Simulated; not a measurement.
LiTi36O72: results and run times by method

The system is a supercell of composition LiTi36O72. A run at the r²SCAN level (109 atoms, 1×1×1 shifted k mesh) took 18 s, on one NVIDIA GB300 GPU and 8 threads of an Arm Neoverse V2. Every run below took under a minute.

Cell: 109 atoms, edges of 11.311, 11.311 and 9.548 Å, angles of 90°, 11.21 Å³ per atom. Single point with forces, populations and analysis of states, run with an electronic-structure code. Settings: plane waves to 500 eV with PAW; a 1×1×1 shifted k mesh; spin-polarised; symmetry off. r²SCAN took 18 s on one NVIDIA GB300 GPU and 8 threads of an Arm Neoverse V2. Result: gap 0.12 eV, largest force 0.153 eV/Å, net moment 1.00 μB.

Starting cell: 109 atoms, edges of 11.311, 11.311 and 9.548 Å, angles of 90°, 11.21 Å³ per atom. Its atoms' positions may differ from those above. Relaxation of the atoms, computed with an electronic-structure code. Further output: populations. Settings: plane waves to 420 eV with PAW; a 1×1×1 shifted k mesh; spin-polarised; symmetry off. PBEsol took 52 s on one NVIDIA GB300 GPU and 8 threads of an Arm Neoverse V2. Result: gap 0.07 eV, net moment 0.94 μB.

The r²SCAN run was launched with:
    dft run in.yaml --threads 8 --pin off --max-ram 118750MiB --runs-dir r --events-out ev --progress --plain --backend cuda --devices 0,

Times are wall-clock times, each measured once on a shared host, where other jobs can slow it. Other jobs may have used the GPU too. The program was a development build of December 2026, and later builds may differ in speed. With spin, its times can include a search for a lower state. Gaps lie between the cell's highest filled and lowest empty level on the k mesh. Results belong to these settings; their convergence is not shown here.
